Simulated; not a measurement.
C2O2W at 7 levels of theory: results, times and hardware

C2O2W has 5 atoms, and is taken here with a charge of +2 and with spin multiplicity 3, which need not be its ground state. A run at the PBE0-D4/def2-SVP level (88 basis functions) needed 52 s, on 4 threads of an Intel Xeon Platinum 8259CL (Cascade Lake).

Neighbour distances: W–C 2.21 Å, C–O 1.11 Å. Single points, run with an electronic-structure code. Settings: unrestricted; core potential. Each one ran with 4 threads of an Intel Xeon Platinum 8259CL (Cascade Lake).

Method     Basis                    Energy (hartree)  Wall time  Notes
LDA        def2-TZVPP               −291.01940        56 s
PBE-D4     def2-TZVPP               −292.73112        3.4 min
r²SCAN-D4  def2-TZVPP               −292.86313        4.3 min
B3LYP-D4   def2-TZVPP               −292.96829        3.5 min
PBE0-D4    def2-SVP (88 functions)  −292.40369        52 s
ωB97M-V    def2-TZVPP               −292.80971        10 min
B2PLYP     def2-TZVPP               −292.67751        6.2 min    4 frozen orbitals

No ratio to PBE-D4/def2-TZVPP is drawn for the higher levels, because of different settings or searches for a lower state. ⟨S²⟩ of the unrestricted determinant reaches 2.91, against 2.00 for a pure spin state.

The PBE0-D4/def2-SVP run was launched with:
    dft run input.yaml --threads 4 --pin off --max-ram 10240MiB --backend cpu --events-out ev --progress --plain --runs-dir out

Times are wall-clock times, each measured once on a shared host, where other jobs can slow it. The program was a development build of December 2026, and later builds may differ in speed. Unless noted, its times include a search for a lower state from other starts. The results hold for the settings shown, and need not be converged.
